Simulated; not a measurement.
What r²SCAN and HSE06 cost for Ga32As31S

The system is a supercell of composition Ga32As31S with a charge of +1 per cell. A run at the HSE06 level (64 atoms, 1×1×1 shifted k mesh) needed 40 s, on one NVIDIA GB200 GPU and 8 threads of an Arm Neoverse V2.

Cell: 64 atoms, edges of 11.320 Å, angles of 90°, 22.67 Å³ per atom. Single points with forces, populations and analysis of states, computed with an electronic-structure code. Settings: a 1×1×1 shifted k mesh; no spin polarisation; symmetry off. Each run used one NVIDIA GB200 GPU and 8 threads of an Arm Neoverse V2.

Method  Basis        Gap (eV)  Largest force (eV/Å)  Wall time
r²SCAN  PAW, 500 eV  1.69      0.082                 5.1 s
HSE06   PAW, 420 eV  –         0.053                 40 s

No cost ratio is given, since the runs differ in settings. At one k point in this cell, the results of HSE06 may be off.

The HSE06 run was launched with:
    dft run in.yaml --threads 8 --pin off --max-ram 118750MiB --runs-dir r --events-out ev --progress --plain --backend cuda --devices 0, --max-vram 170GiB

Each time is the wall time of a single run on a shared host, where other jobs can slow it. Other jobs may have used the GPU too. The times of the program are those of a development build of December 2026. Gaps lie between the cell's highest filled and lowest empty level on the k mesh. The results hold for the settings shown, and need not be converged.
